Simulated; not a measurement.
# What r²SCAN and CCSD(T) cost for Al2H3O

Al2H3O (SMILES [O]1[AlH][AlH2-]1) has 6 atoms, and is taken here with a charge of −1 and with spin multiplicity 1. A run at the CCSD(T)/def2-SVPD level (95 basis functions) needed 4.8 s, on 1 thread of an Arm Neoverse V1. Every run below took under ten seconds.

Neighbour distances: Al–Al 2.52 Å, Al–O 1.77 to 1.78 Å, Al–H 1.62 to 1.65 Å. Single points, run with an electronic-structure code. Each one ran with 1 thread of an Arm Neoverse V1.

| Method | Basis | Energy (hartree) | Correlation energy (hartree) | HOMO–LUMO gap (eV) | Wall time | Notes |
| --- | --- | --- | --- | --- | --- | --- |
| PBE0 | def2-TZVPD (153 functions) | −561.71129 | – | 3.58 | 5.7 s | also forces |
| MP2 | def2-TZVPPD (187 functions) | −560.98323 | −0.42336 | – | 4.5 s | 11 frozen orbitals |
| CCSD(T) | def2-SVPD (95 functions) | −560.69614 | −0.39544 | – | 4.8 s | 11 frozen orbitals |

No ratio to PBE0/def2-TZVPD is drawn for MP2/def2-TZVPPD or CCSD(T)/def2-SVPD, since the runs differ in settings.

Another geometry was used too. Neighbour distances: Al–Al 2.53 Å, Al–O 1.71 to 1.74 Å, Al–H 1.61 to 1.74 Å. Single point, computed with an electronic-structure code. Settings: def2-SVPD (95 functions); no search from other starts. r²SCAN-D4 took 2.3 s on 1 thread of an Arm Neoverse V1. Result: energy −561.66318 hartree.

The CCSD(T)/def2-SVPD run was launched with `dft run input.yaml --threads 1 --pin off --max-ram 2610MiB --events-out events.jsonl --progress --plain --runs-dir runs`.

Times are wall-clock times, each measured once on a host shared with other jobs, which makes it rough. The program was a development build of December 2026, and later builds may differ in speed. Unless noted, its times include a search for a lower state from other starts. Results belong to these settings; their convergence is not shown here.
